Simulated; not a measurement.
# What PBE and r²SCAN cost for CH4OSiZn

CH4OSiZn has 8 atoms, and is taken here as neutral and with spin multiplicity 1. A geometry optimisation at the r²SCAN/def2-SVP level (97 basis functions) needed 67 s, on 2 threads of an Intel Xeon Platinum 8259CL (Cascade Lake). Every run below took under five minutes.

Neighbour distances at the start include: Zn–Si 2.15 Å, Si–O 1.82 Å, Si–C 1.82 Å, C–O 1.40 Å. No bond of normal length joins CH3OSiZn and H, which come within 1.85 Å. Geometry optimisations, computed with an electronic-structure code. Settings: def2-SVP (97 functions).

| Method | Energy (hartree) | Dipole (D) | Wall time | Hardware |
| --- | --- | --- | --- | --- |
| PBE-D4 | −2183.59244 | 1.34 | 13 s | 4 threads, Intel Xeon Platinum 8559C (Emerald Rapids) |
| r²SCAN | −2184.03197 | 2.44 | 67 s | 2 threads, Intel Xeon Platinum 8259CL (Cascade Lake) |

No cost ratio is given, since the runs differ in hardware and settings.

The r²SCAN run was launched with `dft run input.yaml --threads 2 --pin off --max-ram 3072MiB --backend cpu --events-out ev --progress --plain --runs-dir out`.

Times are wall-clock times, each measured once on a host shared with other jobs, which makes it rough. The times of the program are those of a development build of December 2026. Unless noted, its times include a search for a lower state from other starts. Results belong to these settings; their convergence is not shown here.
